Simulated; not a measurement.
# What HF and r²SCAN cost for CH5B3

CH5B3 has 9 atoms, and is taken here with a charge of +1 and with spin multiplicity 2. A run at the r²SCAN-D4/def2-SVP level (81 basis functions) took 6.0 s, on 1 thread of an Arm Neoverse N1. Every run below took under ten seconds.

Neighbour distances: B–C 1.47 Å, B–B 1.62 to 1.70 Å, C–H 1.07 Å, B–H 1.15 to 1.41 Å. Single points, computed with an electronic-structure code. Settings: unrestricted. Hardware for each run: 1 thread of an Arm Neoverse N1.

| Method | Basis | Energy (hartree) | Wall time | Notes |
| --- | --- | --- | --- | --- |
| r²SCAN-D4 | def2-SVP (81 functions) | −115.05587 | 6.0 s | no search from other starts |
| HF | STO-3G (25 functions) | −113.03809 | 0.36 s |  |

No ratio is drawn from the two times, since the runs differ in settings.

The r²SCAN-D4/def2-SVP run was launched with `dft run input.yaml --threads 1 --pin off --max-ram 2610MiB --events-out events.jsonl --progress --plain --runs-dir runs`.

Each time is the wall time of a single run on a host shared with other jobs, which makes it rough. The program was a development build of December 2026, and later builds may differ in speed. Unless noted, its times include a search for a lower state from other starts. The results hold for the settings shown, and need not be converged.
